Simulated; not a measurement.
# The cost of calculations on C3H5FGe

C3H5FGe has 10 atoms, and is taken here as neutral and with spin multiplicity 1. A run at the r²SCAN-D4/def2-SVP level (113 basis functions) took 9.0 s, on 2 threads of an AMD EPYC (Zen 3). Every run below took under ten seconds.

Neighbour distances: Ge–F 1.81 Å, Ge–C 2.04 Å, C–C 1.33 to 1.51 Å, C–H 1.08 to 1.09 Å. Single points, computed with an electronic-structure code. Hardware for each run: 2 threads of an AMD EPYC (Zen 3).

| Method | Basis | Energy (hartree) | Wall time | Notes |
| --- | --- | --- | --- | --- |
| r²SCAN-D4 | def2-SVP (113 functions) | −2293.61795 | 9.0 s | no search from other starts |
| HF | STO-3G (43 functions) | −2264.84652 | 1.9 s |  |

No cost ratio is given, since the runs differ in settings.

The r²SCAN-D4/def2-SVP run was launched with `dft run input.yaml --threads 2 --pin off --max-ram 4350MiB --events-out events.jsonl --progress --plain --runs-dir runs`.

Each time is the wall time of a single run on a host shared with other jobs, which makes it rough. The program was a development build of December 2026, and later builds may differ in speed. Unless noted, its times include a search for a lower state from other starts. Results belong to these settings; their convergence is not shown here.
